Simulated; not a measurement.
The cost of calculations on C4H3Cl2N

C4H3Cl2N (SMILES C=C(C#N)C(Cl)Cl) has 10 atoms, and is taken here as neutral and with spin multiplicity 1. A run at the CCSD(T)/def2-SVP level (121 basis functions) took 18 s, on 2 threads of an Intel Xeon at 2.7 GHz.

Neighbour distances: C–Cl 1.78 Å, C–N 1.16 Å, C–C 1.34 to 1.50 Å, C–H 1.09 to 1.10 Å. Single points, computed with an electronic-structure code. Hardware for each run: 2 threads of an Intel Xeon at 2.7 GHz.

Method   Basis                       Energy (hartree)  Correlation energy (hartree)  Wall time  Notes
MP2      def2-TZVPP (281 functions)  −1127.92245       −1.19775                      13 s       15 frozen orbitals
CCSD(T)  def2-SVP (121 functions)    −1127.20095       −1.03097                      18 s       15 frozen orbitals

No cost ratio is given, since the runs differ in settings.

Another geometry was used too. Neighbour distances: C–Cl 1.79 Å, C–N 1.14 Å, C–C 1.33 to 1.50 Å, C–H 1.08 to 1.09 Å. Single point, run with an electronic-structure code. Settings: def2-SVP (121 functions); no search from other starts. r²SCAN-D4 took 1.8 s on 2 threads of an Intel Xeon at 2.7 GHz. Result: energy −1128.70656 hartree.

The CCSD(T)/def2-SVP run was launched with:
    dft run input.yaml --threads 2 --pin off --max-ram 4350MiB --events-out events.jsonl --progress --plain --runs-dir runs

Times are wall-clock times, each measured once on a shared host, where other jobs can slow it. The program was a development build of December 2026, and later builds may differ in speed. Unless noted, its times include a search for a lower state from other starts. The results hold for the settings shown, and need not be converged.
